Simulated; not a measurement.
# How long does r²SCAN take for Ti2SeS?

The system is a crystal of composition Ti2SeS. A run at the r²SCAN level (4 atoms, 12×12×6 k mesh) needed 48 s, on 1 thread of an Intel Xeon at 2.5 GHz (Skylake/Cascade Lake). Every run below took under five minutes.

Cell: 4 atoms, space group P-6m2, edges of 3.342, 3.342 and 6.627 Å, angles of 90°, 90° and 120°, 16.02 Å³ per atom. Single points with forces and stress, computed with an electronic-structure code. Settings: a 12×12×6 k mesh; no spin polarisation. Each run used 1 thread of an Intel Xeon at 2.5 GHz (Skylake/Cascade Lake).

| Method | Basis | Gap (eV) | Pressure (GPa) | Largest force (eV/Å) | Wall time | Notes |
| --- | --- | --- | --- | --- | --- | --- |
| PBE | PAW, 420 eV | none | 0.0 | 0.001 | 2.0 min | also bands on a path, DOS, Bader charges, populations and fields on a grid |
| r²SCAN | PAW, 500 eV | none | −0.8 | 0.037 | 48 s |  |

No cost ratio is given, since the runs differ in settings.

The r²SCAN run was launched with `dft run input.yaml --threads 1 --pin off --max-ram 2560MiB --backend cpu --events-out ev --progress --plain --runs-dir out`.

Each time is the wall time of a single run on a shared host, where other jobs can slow it. The program was a development build of December 2026, and later builds may differ in speed. The results hold for the settings shown, and need not be converged.
